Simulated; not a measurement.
# The cost of calculations on TaS2

TaS2 has 3 atoms, and is taken here with a charge of +1 and with spin multiplicity 3, which need not be its ground state. A run at the PBE0-D4/def2-TZVP level (114 basis functions) took 2.0 s, on 4 threads of an Arm Neoverse V2.

Neighbour distances: Ta–S 2.16 Å. Single points, computed with an electronic-structure code. Settings: def2-TZVP (114 functions); unrestricted; no search from other starts; core potential. Each one ran with 4 threads of an Arm Neoverse V2.
- PBE-D4 (started from an earlier run): 1.2 s; energy −852.85095 hartree
- r²SCAN-D4 (started from an earlier run): 3.8 s; energy −853.12264 hartree
- PBE0-D4: 2.0 s; energy −852.85297 hartree

No ratio to PBE-D4 is drawn for r²SCAN-D4 or PBE0-D4, because of different settings or a start from an earlier run.

The PBE0-D4 run was launched with `dft run in.yaml --threads 4 --pin off --events-out ev --progress --plain --max-ram 3916MiB`.

Times are wall-clock times, each measured once on a shared host, where other jobs can slow it. The times of the program are those of a development build of December 2026. Results belong to these settings; their convergence is not shown here.
